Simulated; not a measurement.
# How long does CCSD(T) take for C4Be?

C4Be has 5 atoms, and is taken here as neutral and with spin multiplicity 3, which need not be its ground state. A run at the CCSD(T)/def2-TZVPP level (143 basis functions) finished in 52 s, on 4 threads of an Arm Neoverse V1, building on an earlier run. Every run below took under a minute.

Neighbour distances: C–C 1.31 to 1.33 Å, Be–C 1.78 to 1.85 Å. Single points, computed with an electronic-structure code. Settings: unrestricted; no search from other starts. Each one ran with 4 threads of an Arm Neoverse V1.

| Method | Basis | Energy (hartree) | Correlation energy (hartree) | Wall time | Notes |
| --- | --- | --- | --- | --- | --- |
| PBE-D4 | def2-TZVP (143 functions) | −166.69257 | – | 1.9 s | started from an earlier run |
| B97M-V | def2-TZVP (143 functions) | −166.94394 | – | 6.0 s | started from an earlier run |
| r²SCAN-D4 | def2-TZVP (143 functions) | −166.81577 | – | 4.0 s | started from an earlier run |
| HF | STO-3G (25 functions) | −163.67335 | – | 0.30 s |  |
| BHLYP-D4 | def2-TZVP (143 functions) | −166.80353 | – | 4.7 s | started from an earlier run |
| CAM-B3LYP-D4 | def2-TZVP (143 functions) | −166.79504 | – | 6.0 s | started from an earlier run |
| PBE0-D4 | def2-TZVP (143 functions) | −166.69093 | – | 2.1 s | started from an earlier run |
| B2PLYP | def2-TZVP (143 functions) | −166.76014 | – | 4.0 s | 4 frozen orbitals; started from an earlier run |
| MP2 | def2-TZVP (143 functions) | −166.44729 | −0.59190 | 1.8 s | 4 frozen orbitals; started from an earlier run |
| RPA@PBE | def2-TZVP (143 functions) | −166.82083 | −1.01918 | 2.5 s | 4 frozen orbitals; started from an earlier run |
| CCSD(T) | def2-TZVPP (143 functions) | −166.52561 | −0.67021 | 52 s | 4 frozen orbitals; started from an earlier run |

No ratio to PBE-D4/def2-TZVP is drawn for the higher levels, because of different settings or a start from an earlier run. ⟨S²⟩ of the unrestricted determinant reaches 2.77, against 2.00 for a pure spin state. The T1 diagnostic reaches 0.052, so coupled cluster is less dependable here than usual.

The CCSD(T)/def2-TZVPP run was launched with `dft run in.yaml --threads 4 --pin off --events-out ev --progress --plain --max-ram 3916MiB`.

Times are wall-clock times, each measured once on a shared host, where other jobs can slow it. The program was a development build of December 2026, and later builds may differ in speed. Results belong to these settings; their convergence is not shown here.
